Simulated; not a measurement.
CH3SSi: results and run times by method

CH3SSi has 6 atoms, and is taken here with a charge of +1 and with spin multiplicity 1. A run at the CCSD(T)/def2-TZVPP level (157 basis functions) needed 9.0 s, on 2 threads of an Intel Xeon Platinum 8488C (Sapphire Rapids). Every run below took under ten seconds.

Neighbour distances include: Si–S 1.98 Å, C–S 1.94 Å, Si–C 1.81 Å, Si–H 1.47 Å. Single points, run with an electronic-structure code. Settings: def2-TZVPP (157 functions). Each one ran with 2 threads of an Intel Xeon Platinum 8488C (Sapphire Rapids).

Method     Energy (hartree)  Correlation energy (hartree)  HOMO–LUMO gap (eV)  Wall time  Notes
PBE-D4     −726.93530        –                             –                   1.1 s
r²SCAN-D4  −727.22306        –                             –                   1.8 s
B3LYP-D4   −727.34383        –                             –                   1.4 s
PBE0-D4    −726.99438        –                             5.38                1.4 s
ωB97M-V    −727.23763        –                             –                   3.6 s
CCSD(T)    −726.29055        −0.48987                      –                   9.0 s      11 frozen orbitals

With matching settings and hardware, r²SCAN-D4 took about 1.6 times as long as PBE-D4, ωB97M-V about 3.3 times and CCSD(T) about 8.2 times.

The CCSD(T) run was launched with:
    dft run in.yaml --threads 2 --pin off --events-out ev --progress --plain --max-ram 4352MiB

Times are wall-clock times, each measured once on a shared host, where other jobs can slow it. The times of the program are those of a development build of December 2026. Unless noted, its times include a search for a lower state from other starts. Results belong to these settings; their convergence is not shown here.
